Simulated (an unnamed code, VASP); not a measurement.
# How long does HSE06 take for InSi17N24?

The system is a supercell of composition InSi17N24 with a charge of −1 per cell. A relaxation of the atoms at the HSE06 level (42 atoms, 1×1×1 shifted k mesh) needed 6.9 s in the unnamed code, on one NVIDIA GB200 GPU and 8 threads of an Arm Neoverse V2.

Starting cell: 42 atoms, edges of 7.625, 7.625 and 8.731 Å, angles of 90°, 90° and 120°, 10.47 Å³ per atom. Relaxation of the atoms, computed with the unnamed code. Further output: populations and analysis of states. Settings: plane waves to 420 eV with PAW; a 1×1×1 shifted k mesh; no spin polarisation; symmetry off. HSE06 took 6.9 s on one NVIDIA GB200 GPU and 8 threads of an Arm Neoverse V2. Result: gap 6.59 eV.

Cell: 42 atoms, edges of 7.625, 7.625 and 8.731 Å, angles of 90°, 90° and 120°, 10.47 Å³ per atom. Its atoms' positions may differ from those above. Single point with forces, stress and fields on a grid, computed with VASP 6.6.1. Settings: plane waves to 520 eV with PAW (In_d, N, Si); a 1×1×1 shifted k mesh; no spin polarisation; symmetry off; PBEsol. Result: largest force 0.173 eV/Å.

The HSE06 run was launched with `dft run in.yaml --threads 8 --pin off --max-ram 118750MiB --runs-dir r --events-out ev --progress --plain --backend cuda --devices 0, --max-vram 170GiB`.

Each time is the wall time of a single run on a host shared with other jobs, which makes it rough. Other jobs may have used the GPU too. The unnamed code was a development build of December 2026, and later builds may differ in speed. Gaps lie between the cell's highest filled and lowest empty level on the k mesh. The 1×1×1 mesh is coarse, and a denser one would cost more. The results hold for the settings shown, and need not be converged.
